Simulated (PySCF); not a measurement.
# Timings for C3N3Nd: revPBE and TPSS

C3N3Nd has 7 atoms, and is taken here with a charge of +1 and with spin multiplicity 1. A run at the TPSS level (114 basis functions) took 10 s in PySCF, on 2 threads of an Arm Neoverse V1, building on an earlier run.

Neighbour distances: Nd–N 2.10 Å, Nd–C 3.30 Å, C–N 1.20 Å. Single points with forces, run with PySCF 2.14.0. Settings: Nd lcecp-2-SVP with ECP48, N def2-SVP, C def2-SVP (114 functions); density fitting; 2 f electrons in the core, outside the multiplicity; started from an earlier run. Each run used 2 threads of an Arm Neoverse V1.

| Method | Energy (hartree) | HOMO–LUMO gap (eV) | Wall time |
| --- | --- | --- | --- |
| revPBE | −317.97194 | 2.08 | 7.4 s |
| TPSS | −318.05228 | 2.40 | 10 s |

No cost ratio is given, because of a start from an earlier run.

The TPSS run was launched with `OMP_NUM_THREADS=2 python run.py`.

Times are wall-clock times, each measured once on a host shared with other jobs, which makes it rough. The results hold for the settings shown, and need not be converged.
